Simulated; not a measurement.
# AlH2F2 at 2 levels of theory: results, times and hardware

AlH2F2 has 5 atoms, and is taken here as neutral and with spin multiplicity 2. A geometry optimisation at the B3LYP-D4/def2-SVP level (56 basis functions) finished in 16 s, on 2 threads of an Arm Neoverse V2.

Neighbour distances at the start: Al–F 1.67 to 2.13 Å, Al–H 1.61 Å, F–H 0.94 Å. Geometry optimisation, run with an electronic-structure code. Settings: def2-SVP (56 functions); unrestricted. B3LYP-D4 took 16 s on 2 threads of an Arm Neoverse V2. Result: energy −443.13664 hartree, dipole 0.79 D.

Neighbour distances at the start: Al–F 1.71 to 2.13 Å, Al–H 1.63 Å, F–H 0.94 Å. Geometry optimisation, computed with an electronic-structure code. Settings: cc-pVDZ (56 functions); unrestricted. LDA took 17 s on 1 thread of an Arm Neoverse V1. Result: energy −441.00485 hartree, dipole 0.40 D.

The B3LYP-D4/def2-SVP run was launched with `dft run input.yaml --threads 2 --pin off --max-ram 3072MiB --backend cpu --events-out ev --progress --plain --runs-dir out`.

Times are wall-clock times, each measured once on a shared host, where other jobs can slow it. The times of the program are those of a development build of December 2026. Unless noted, its times include a search for a lower state from other starts. The results hold for the settings shown, and need not be converged.
